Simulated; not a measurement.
# The cost of calculations on AlN3H8

AlN3H8 has 12 atoms, and is taken here as neutral and with spin multiplicity 1. A run at the CCSD(T)/def2-TZVPP level (247 basis functions) needed 2.0 min, on 4 threads of an Arm Neoverse V1. Every run below took under five minutes.

Neighbour distances: Al–N 1.78 to 1.90 Å, Al–H 1.81 to 1.83 Å, N–H 1.01 Å. The geometry comes from a search for a transition state. Single points, run with an electronic-structure code. Hardware for each run: 4 threads of an Arm Neoverse V1.

| Method | Basis | Energy (hartree) | Correlation energy (hartree) | HOMO–LUMO gap (eV) | Wall time | Notes |
| --- | --- | --- | --- | --- | --- | --- |
| BLYP-D4 | def2-TZVPP (247 functions) | −411.59632 | – | – | 1.9 s |  |
| PBE-D4 | def2-TZVPP (247 functions) | −411.30160 | – | – | 2.0 s |  |
| B97M-V | def2-TZVPP (247 functions) | −411.55482 | – | – | 8.0 s |  |
| r²SCAN-D4 | def2-TZVPP (247 functions) | −411.52532 | – | – | 3.9 s |  |
| HF | STO-3G (32 functions) | −404.86501 | – | – | 0.10 s |  |
| B3LYP-D4 | def2-TZVPP (247 functions) | −411.68571 | – | – | 2.3 s |  |
| PBE0-D4 | def2-TZVPP (247 functions) | −411.33453 | – | 7.42 | 2.7 s |  |
| ωB97M-V | def2-TZVPP (247 functions) | −411.54342 | – | – | 8.0 s |  |
| B2PLYP | def2-TZVPP (247 functions) | −411.38916 | – | – | 5.0 s | 8 frozen orbitals |
| MP2 | def2-QZVPP (481 functions) | −410.89247 | −0.82957 | – | 21 s | 8 frozen orbitals |
| RPA@PBE | def2-TZVPP (247 functions) | −411.26138 | −1.25985 | – | 6.0 s | 8 frozen orbitals |
| CCSD(T) | def2-TZVPP (247 functions) | −410.88283 | −0.83693 | – | 2.0 min | 8 frozen orbitals |

At the same numerical settings on the same kind of machine, B2PLYP/def2-TZVPP took about 2.6 times as long as PBE-D4/def2-TZVPP, RPA@PBE/def2-TZVPP about 3.1 times and CCSD(T)/def2-TZVPP about 61 times. No ratio to PBE-D4/def2-TZVPP is drawn for MP2/def2-QZVPP, since the runs differ in settings.

The CCSD(T)/def2-TZVPP run was launched with `dft run in.yaml --threads 4 --pin off --events-out ev --progress --plain --max-ram 9574MiB`.

Times are wall-clock times, each measured once on a host shared with other jobs, which makes it rough. The program was a development build of December 2026, and later builds may differ in speed. Unless noted, its times include a search for a lower state from other starts. The results hold for the settings shown, and need not be converged.
